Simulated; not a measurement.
# C5H5NOSe: results and run times by method

C5H5NOSe (SMILES Cc1c[se]nc1C=O) has 13 atoms, and is taken here as neutral and with spin multiplicity 1. A run at the r²SCAN-D4/def2-SVP level (155 basis functions) took 2.0 s, on 4 threads of an Arm Neoverse V1. Every run below took under ten seconds.

Neighbour distances include: N–Se 1.75 Å, C–Se 1.85 Å, C–O 1.20 Å, C–N 1.31 Å. Single points, computed with an electronic-structure code. Hardware for each run: 4 threads of an Arm Neoverse V1.
- r²SCAN-D4 (def2-SVP, 155 functions; no search from other starts): 2.0 s; energy −2724.31848 hartree
- HF (STO-3G, 58 functions): 0.32 s; energy −2691.01358 hartree

No ratio is drawn from the two times, since the runs differ in settings.

The r²SCAN-D4/def2-SVP run was launched with `dft run input.yaml --threads 4 --pin off --max-ram 7830MiB --events-out events.jsonl --progress --plain --runs-dir runs`.

Times are wall-clock times, each measured once on a shared host, where other jobs can slow it. The times of the program are those of a development build of December 2026. Unless noted, its times include a search for a lower state from other starts. Results belong to these settings; their convergence is not shown here.
